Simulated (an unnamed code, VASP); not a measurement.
# Li2SiS3: PBEsol and r²SCAN

The system is a crystal of composition Li2SiS3. A relaxation of cell and atoms at the r²SCAN+rVV10 level (6 atoms, 12×12×4 k mesh) needed 3.3 h in VASP, with 1 MPI rank on an Intel Xeon.

Starting cell: 6 atoms, space group P-3m1, edges of 3.390, 3.390 and 9.490 Å, angles of 90°, 90° and 120°, 15.74 Å³ per atom. Relaxation of cell and atoms, computed with VASP 6.6.1. Settings: plane waves to 830 eV with PAW (Li_sv, S, Si); a 12×12×4 k mesh; no spin polarisation. r²SCAN+rVV10 took 3.3 h with 1 MPI rank on an Intel Xeon. Result: relaxed volume 16.10 Å³/atom, no gap.

The time of r²SCAN+rVV10 includes a first relaxation with PBE, which took 20 min.

Starting cell: 6 atoms, space group P-3m1, edges of 3.794, 3.794 and 9.383 Å, angles of 90°, 90° and 120°, 19.49 Å³ per atom. Relaxation of cell and atoms, computed with the unnamed code. Further output: fields on a grid. Settings: plane waves to 420 eV with PAW; a 6×6×2 k mesh; no spin polarisation; PBEsol. Result: relaxed volume 15.74 Å³/atom, no gap.

Each step of the r²SCAN+rVV10 run was launched with `mpirun -np 1 vasp_std > vasp.out`.

Times are wall-clock times, each measured once on a shared host, where other jobs can slow it. The unnamed code was a development build of December 2026. The results hold for the settings shown, and need not be converged.
